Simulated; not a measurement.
# How long does CCSD(T) take for InGaSiH4O?

InGaSiH4O (SMILES [O]1[SiH2][InH][GaH]1) has 8 atoms, and is taken here as neutral and with spin multiplicity 1. A run at the CCSD(T)/def2-SVP level (110 basis functions) took 13 s, on 2 threads of an Intel Xeon Platinum 8259CL (Cascade Lake). Every run below took under a minute.

Neighbour distances include: In–Ga 2.70 Å, In–Si 2.62 Å, Ga–O 1.85 Å, Si–O 1.67 Å. Single points, run with an electronic-structure code. Settings: core potential. Hardware for each run: 2 threads of an Intel Xeon Platinum 8259CL (Cascade Lake).
- MP2 (def2-TZVPP, 227 functions; 19 frozen orbitals): 11 s; energy −2479.53659 hartree, correlation energy −0.86642 hartree
- CCSD(T) (def2-SVP, 110 functions; 19 frozen orbitals): 13 s; energy −2478.83421 hartree, correlation energy −0.62219 hartree

No cost ratio is given, since the runs differ in settings.

The CCSD(T)/def2-SVP run was launched with `dft run input.yaml --threads 2 --pin off --max-ram 4350MiB --events-out events.jsonl --progress --plain --runs-dir runs`.

Times are wall-clock times, each measured once on a shared host, where other jobs can slow it. The times of the program are those of a development build of December 2026. Unless noted, its times include a search for a lower state from other starts. The results hold for the settings shown, and need not be converged.
